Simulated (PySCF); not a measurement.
# C6H13S at 3 levels of theory: results, times and hardware

C6H13S (SMILES CC(C)C(C)(C)[S-]) has 20 atoms, and is taken here with a charge of −1 and with spin multiplicity 1. An NMR calculation at the PBE0/pcSseg-1 level (191 basis functions) finished in 41 s in PySCF, on 1 thread of an Arm Neoverse V1. Every run below took under a minute.

Neighbour distances: C–S 1.83 Å, C–C 1.53 to 1.55 Å, C–H 1.09 to 1.10 Å. NMR calculations, run with PySCF 2.14.0 (with in-house routines). Settings: pcSseg-1 (191 functions); density fitting. Hardware for each run: 1 thread of an Arm Neoverse V1.

| Method | Mean C shielding (ppm) | Mean H shielding (ppm) | HOMO–LUMO gap (eV) | Wall time | Notes |
| --- | --- | --- | --- | --- | --- |
| HCTH407 | 147.7 | 30.20 | 2.75 | 44 s |  |
| PBE0 | 151.7 | 30.36 | 4.79 | 41 s | also field gradients, a triplet excitation and fields on a grid |
| WP04 | 138.4 | 30.74 | 4.19 | 28 s |  |

On like hardware and at like settings, WP04 took about 0.63 times as long as HCTH407. A ratio under one can come from fewer iterations or a quieter host. No ratio to HCTH407 is drawn for PBE0, since the runs differ in settings.

Each time is the wall time of a single run on a shared host, where other jobs can slow it. Results belong to these settings; their convergence is not shown here.
